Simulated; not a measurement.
# The cost of calculations on Si2NHClF

Si2NHClF has 6 atoms, and is taken here as neutral and with spin multiplicity 1. A run at the MP2/def2-TZVPP level (202 basis functions) took 8.1 s, on 1 thread of an Intel Xeon 6975P-C (Granite Rapids). Every run below took under a minute.

Neighbour distances: Si–Cl 2.12 Å, Si–F 1.65 Å, Si–N 1.76 Å, N–H 1.03 Å. Single points, run with an electronic-structure code. Each one ran with 1 thread of an Intel Xeon 6975P-C (Granite Rapids).

| Method | Basis | Energy (hartree) | Correlation energy (hartree) | HOMO–LUMO gap (eV) | Dipole (D) | Wall time | Notes |
| --- | --- | --- | --- | --- | --- | --- | --- |
| PBE0 | def2-TZVPD (218 functions) | −1194.04580 | – | 4.95 | 0.57 | 14 s | also forces |
| MP2 | def2-TZVPP (202 functions) | −1192.89424 | −0.83802 | – | – | 8.1 s | 17 frozen orbitals |
| CCSD(T) | def2-SVP (87 functions) | −1192.18543 | −0.69376 | – | – | 6.3 s | 17 frozen orbitals |

No ratio to PBE0/def2-TZVPD is drawn for MP2/def2-TZVPP or CCSD(T)/def2-SVP, since the runs differ in settings.

The MP2/def2-TZVPP run was launched with `dft run input.yaml --threads 1 --pin off --max-ram 2610MiB --events-out events.jsonl --progress --plain --runs-dir runs`.

Times are wall-clock times, each measured once on a shared host, where other jobs can slow it. The program was a development build of December 2026, and later builds may differ in speed. Unless noted, its times include a search for a lower state from other starts. The results hold for the settings shown, and need not be converged.
